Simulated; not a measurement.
# Timings for Cs5H6: PBE, RPA@PBE and more

Cs5H6 has 11 atoms, and is taken here with a charge of −1 and with spin multiplicity 1. A run at the RPA@PBE/def2-TZVPD level (214 basis functions) needed 14 s, on 4 threads of an Arm Neoverse V2, building on an earlier run. Every run below took under a minute.

Neighbour distances: Cs–Cs 4.35 to 5.95 Å, Cs–H 2.86 to 3.43 Å. Single points, computed with an electronic-structure code. Settings: def2-TZVPD (214 functions); no search from other starts; core potential; started from an earlier run. Each one ran with 4 threads of an Arm Neoverse V2.

| Method | Energy (hartree) | Correlation energy (hartree) | HOMO–LUMO gap (eV) | Wall time | Notes |
| --- | --- | --- | --- | --- | --- |
| PBE-D4 | −104.37193 | – | 0.32 | 7.0 s | also forces |
| revPBE-D4 | −104.54693 | – | 0.24 | 6.5 s |  |
| r²SCAN-D4 | −104.37424 | – | 0.74 | 12 s |  |
| HSE06-D4 | −104.32782 | – | 0.48 | 8.0 s |  |
| LC-ωPBE | −104.45357 | – | 2.36 | 5.5 s |  |
| PBE0-D4 | −104.33809 | – | 0.95 | 7.5 s |  |
| PBE-QIDH | −104.00075 | – | – | 10 s | no frozen orbitals |
| MP2 | −103.35788 | −0.67789 | – | 3.6 s | no frozen orbitals |
| RPA@PBE | −103.79491 | −1.15176 | – | 14 s | no frozen orbitals |

No ratio to PBE-D4 is drawn for the higher levels, since the runs differ in settings. The highest filled level lies above zero in at least one run, where the extra charge is then held only by the finite basis.

The RPA@PBE run was launched with `dft run in.yaml --threads 4 --pin off --events-out ev --progress --plain --max-ram 3916MiB`.

Each time is the wall time of a single run on a host shared with other jobs, which makes it rough. The program was a development build of December 2026, and later builds may differ in speed. The results hold for the settings shown, and need not be converged.
